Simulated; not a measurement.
# How long does PBE0 take for C2H5Si?

C2H5Si (SMILES C=C[SiH2+]) has 8 atoms, and is taken here with a charge of +1 and with spin multiplicity 3, which need not be its ground state. A run at the PBE0/def2-TZVPD level (162 basis functions) needed 16 s, on 1 thread of an Intel Xeon at 2.5 GHz (Skylake/Cascade Lake). Every run below took under a minute.

Neighbour distances: Si–C 1.79 Å, C–C 1.36 Å, Si–H 1.47 Å, C–H 1.09 Å. Single point, run with an electronic-structure code. Settings: def2-TZVPD (162 functions); unrestricted. PBE0 took 16 s on 1 thread of an Intel Xeon at 2.5 GHz (Skylake/Cascade Lake). Result: energy −368.06951 hartree.

Another geometry was used too. Neighbour distances: Si–C 1.86 Å, C–C 1.34 Å, Si–H 1.46 Å, C–H 1.08 to 1.09 Å. Single point, run with an electronic-structure code. Settings: def2-SVP (71 functions); unrestricted; no search from other starts. r²SCAN-D4 took 4.8 s on 1 thread of an Intel Xeon at 2.5 GHz (Skylake/Cascade Lake). Result: energy −368.03045 hartree.

The PBE0/def2-TZVPD run was launched with `dft run input.yaml --threads 1 --pin off --max-ram 2610MiB --events-out events.jsonl --progress --plain --runs-dir runs`.

Times are wall-clock times, each measured once on a host shared with other jobs, which makes it rough. The times of the program are those of a development build of December 2026. Unless noted, its times include a search for a lower state from other starts. The results hold for the settings shown, and need not be converged.
